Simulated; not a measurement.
# Timings for C4H9BN2O: r²SCAN, CCSD(T) and more

C4H9BN2O (SMILES C=CN1CCNB1O) has 17 atoms, and is taken here as neutral and with spin multiplicity 1. A run at the CCSD(T)/def2-SVP level (157 basis functions) needed 59 s, on 4 threads of an Arm Neoverse V1. Every run below took under five minutes.

Neighbour distances include: C–N 1.38 to 1.46 Å, B–O 1.37 Å, C–C 1.35 to 1.54 Å, B–N 1.43 to 1.44 Å. Single points, run with an electronic-structure code. Hardware for each run: 4 threads of an Arm Neoverse V1.

| Method | Basis | Energy (hartree) | Correlation energy (hartree) | HOMO–LUMO gap (eV) | Dipole (D) | Wall time | Notes |
| --- | --- | --- | --- | --- | --- | --- | --- |
| PBE0 | def2-SVPD (235 functions) | −366.86094 | – | 5.68 | 3.37 | 7.5 s | also forces |
| MP2 | def2-TZVPP (374 functions) | −366.81149 | −1.40196 | – | – | 12 s | 8 frozen orbitals |
| CCSD(T) | def2-SVP (157 functions) | −366.23394 | −1.23735 | – | – | 59 s | 8 frozen orbitals |

No ratio to PBE0/def2-SVPD is drawn for MP2/def2-TZVPP or CCSD(T)/def2-SVP, since the runs differ in settings.

Another geometry was used too. Neighbour distances include: C–N 1.37 to 1.45 Å, B–O 1.35 Å, C–C 1.33 to 1.54 Å, B–N 1.41 to 1.45 Å. Single point, run with an electronic-structure code. Settings: def2-SVP (157 functions); no search from other starts. r²SCAN-D4 took 2.3 s on 4 threads of an Arm Neoverse V1. Result: energy −367.04029 hartree.

The CCSD(T)/def2-SVP run was launched with `dft run input.yaml --threads 4 --pin off --max-ram 7830MiB --events-out events.jsonl --progress --plain --runs-dir runs`.

Each time is the wall time of a single run on a host shared with other jobs, which makes it rough. The program was a development build of December 2026, and later builds may differ in speed. Unless noted, its times include a search for a lower state from other starts. The results hold for the settings shown, and need not be converged.
